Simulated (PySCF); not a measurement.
# Timings for C2H2F3O2: BP86, B3LYP and more

C2H2F3O2 (SMILES O=C([OH2+])C(F)(F)F) has 9 atoms, and is taken here with a charge of +1 and with spin multiplicity 1. A run at the B3LYP-D3(BJ)/def2-TZVP level (229 basis functions) took 9.6 s in PySCF, on 1 thread of an Arm Neoverse V1. Every run below took under a minute.

Neighbour distances: C–F 1.30 to 1.33 Å, C–O 1.15 to 1.56 Å, C–C 1.55 Å, O–H 0.98 Å. Single points, computed with PySCF 2.14.0 (with in-house routines). Settings: def2-TZVP (229 functions); density fitting. Each one ran with 1 thread of an Arm Neoverse V1.
- BP86-D3(BJ): 20 s; energy −527.29084 hartree, HOMO–LUMO gap 5.65 eV
- HF: 3.5 s; energy −524.84674 hartree, HOMO–LUMO gap 17.48 eV
- B3LYP-D3(BJ): 9.6 s; energy −527.28517 hartree, HOMO–LUMO gap 7.97 eV
- PBE0-D3(BJ): 9.5 s; energy −526.75772 hartree, HOMO–LUMO gap 8.51 eV

With matching settings and hardware, PBE0-D3(BJ) took about 0.47 times as long as BP86-D3(BJ). A ratio under one can come from fewer iterations or a quieter host.

Each time is the wall time of a single run on a host shared with other jobs, which makes it rough. The results hold for the settings shown, and need not be converged.
